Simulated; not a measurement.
# C3H9NZn at 2 levels of theory: results, times and hardware

C3H9NZn (SMILES C[CH](C)[Zn][NH2]) has 14 atoms, and is taken here as neutral and with spin multiplicity 3, which need not be its ground state. A run at the PBE0/def2-SVPD level (186 basis functions) took 24 s, on 2 threads of an Arm Neoverse V2.

Neighbour distances include: Zn–N 1.82 Å, Zn–C 1.96 Å, C–C 1.53 Å, N–H 1.02 Å. Single point, computed with an electronic-structure code. Settings: def2-SVPD (186 functions); unrestricted. PBE0 took 24 s on 2 threads of an Arm Neoverse V2. Result: energy −1952.89182 hartree.

Another geometry was used too. Neighbour distances include: Zn–N 1.88 Å, Zn–C 2.05 Å, C–C 1.52 to 1.53 Å, N–H 1.01 Å. Single point, run with an electronic-structure code. Settings: def2-SVP (132 functions); unrestricted; no search from other starts. r²SCAN-D4 took 7.2 s on 2 threads of an Arm Neoverse V2. Result: energy −1953.22669 hartree.

The PBE0/def2-SVPD run was launched with `dft run input.yaml --threads 2 --pin off --max-ram 6090MiB --events-out events.jsonl --progress --plain --runs-dir runs`.

Each time is the wall time of a single run on a host shared with other jobs, which makes it rough. The times of the program are those of a development build of December 2026. Unless noted, its times include a search for a lower state from other starts. Results belong to these settings; their convergence is not shown here.
